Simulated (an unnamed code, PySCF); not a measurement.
# The cost of calculations on C2H10NPSi2

C2H10NPSi2 (SMILES P[SiH]1CC[SiH2]N1) has 16 atoms, and is taken here as neutral and with spin multiplicity 1. A run at the CCSD(T)/def2-SVP level (146 basis functions) finished in 17 s in the unnamed code, on 4 threads of an Intel Xeon Platinum 8488C (Sapphire Rapids).

Neighbour distances include: Si–P 2.27 Å, Si–N 1.74 to 1.75 Å, Si–C 1.89 Å, C–C 1.54 Å. Single points, run with the unnamed code. Each one ran with 4 threads of an Intel Xeon Platinum 8488C (Sapphire Rapids).
- MP2 (def2-TZVPP, 359 functions; 18 frozen orbitals): 12 s; energy −1055.72472 hartree, correlation energy −0.95376 hartree
- CCSD(T) (def2-SVP, 146 functions; 18 frozen orbitals): 17 s; energy −1055.16024 hartree, correlation energy −0.87079 hartree

No cost ratio is given, since the runs differ in settings.

Another geometry was used too. Neighbour distances include: Si–P 2.25 Å, Si–N 1.73 Å, Si–C 1.90 to 1.91 Å, C–C 1.53 Å. NMR calculation with field gradients, computed with PySCF 2.14.0 (with in-house routines). Settings: 6-31++G** (180 functions); density fitting; X3LYP. Result: mean C shielding 180.9 ppm, mean H shielding 29.68 ppm, HOMO–LUMO gap 6.46 eV.

Another geometry was used too. Neighbour distances include: Si–P 2.25 Å, Si–N 1.73 Å, Si–C 1.90 Å, C–C 1.53 Å. Single point, run with the unnamed code. Settings: def2-SVP (146 functions); no search from other starts. r²SCAN-D4 took 2.0 s on 4 threads of an Intel Xeon Platinum 8488C (Sapphire Rapids). Result: energy −1056.83475 hartree.

The CCSD(T)/def2-SVP run was launched with `dft run input.yaml --threads 4 --pin off --max-ram 7830MiB --events-out events.jsonl --progress --plain --runs-dir runs`.

Times are wall-clock times, each measured once on a host shared with other jobs, which makes it rough. The unnamed code was a development build of December 2026, and later builds may differ in speed. Unless noted, its times include a search for a lower state from other starts. The results hold for the settings shown, and need not be converged.
